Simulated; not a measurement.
How long does HSE06 take for CaTi35O72?

The system is a supercell of composition CaTi35O72 with a charge of −2 per cell. A run at the HSE06 level (108 atoms, 1×1×1 shifted k mesh) took 67 s, on one NVIDIA GB300 GPU and 8 threads of an Arm Neoverse V2.

Cell: 108 atoms, edges of 11.311, 11.311 and 9.548 Å, angles of 90°, 11.31 Å³ per atom. Single point with forces, populations and analysis of states, computed with an electronic-structure code. Settings: plane waves to 420 eV with PAW; a 1×1×1 shifted k mesh; no spin polarisation; symmetry off. HSE06 took 67 s on one NVIDIA GB300 GPU and 8 threads of an Arm Neoverse V2. Result: gap 4.04 eV, largest force 0.349 eV/Å.

Starting cell: 108 atoms, edges of 11.311, 11.311 and 9.548 Å, angles of 90°, 11.31 Å³ per atom. Its atoms' positions may differ from those above. Relaxation of the atoms, run with an electronic-structure code. Further output: populations. Settings: plane waves to 420 eV with PAW; a 1×1×1 shifted k mesh; no spin polarisation; symmetry off. PBEsol took 11 s on one NVIDIA GB300 GPU and 8 threads of an Arm Neoverse V2. Result: gap 2.51 eV.

The HSE06 run was launched with:
    dft run in.yaml --threads 8 --pin off --max-ram 118750MiB --runs-dir r --events-out ev --progress --plain --backend cuda --devices 0,

Each time is the wall time of a single run on a host shared with other jobs, which makes it rough. Other jobs may have used the GPU too. The program was a development build of December 2026, and later builds may differ in speed. Gaps lie between the cell's highest filled and lowest empty level on the k mesh. The results hold for the settings shown, and need not be converged.
